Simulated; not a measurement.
Timings for C6H18SSn2: PBE, RPA@PBE and more

C6H18SSn2 has 27 atoms, and is taken here as neutral and with spin multiplicity 1. A run at the RPA@PBE/def2-SVP level (244 basis functions) took 19 s, on 4 threads of an Arm Neoverse V1, building on an earlier run. Every run below took under a minute.

Neighbour distances: Sn–S 2.45 Å, Sn–C 2.17 to 2.18 Å, C–H 1.11 Å. Single points, run with an electronic-structure code. Settings: no search from other starts; core potential; started from an earlier run. Hardware for each run: 4 threads of an Arm Neoverse V1.

Method     Basis                      Energy (hartree)  Correlation energy (hartree)  HOMO–LUMO gap (eV)  Wall time  Notes
PBE-D4     def2-SVP (244 functions)   −1065.50274       –                             4.38                5.5 s
r²SCAN-D4  def2-TZVP (431 functions)  −1066.42908       –                             4.85                20 s
HF         def2-TZVP (431 functions)  −1062.07729       –                             11.85               21 s
PBE0-D4    def2-SVP (244 functions)   −1065.61452       –                             6.47                11 s
MP2        def2-SVP (244 functions)   −1062.90255       −1.24189                      –                   10 s       19 frozen orbitals
RPA@PBE    def2-SVP (244 functions)   −1063.69101       −2.11554                      –                   19 s       19 frozen orbitals

No ratio to PBE-D4/def2-SVP is drawn for the higher levels, because of different settings or a start from an earlier run.

The RPA@PBE/def2-SVP run was launched with:
    dft run in.yaml --threads 4 --pin off --events-out ev --progress --plain --max-ram 6963MiB

Each time is the wall time of a single run on a shared host, where other jobs can slow it. The program was a development build of December 2026, and later builds may differ in speed. Results belong to these settings; their convergence is not shown here.
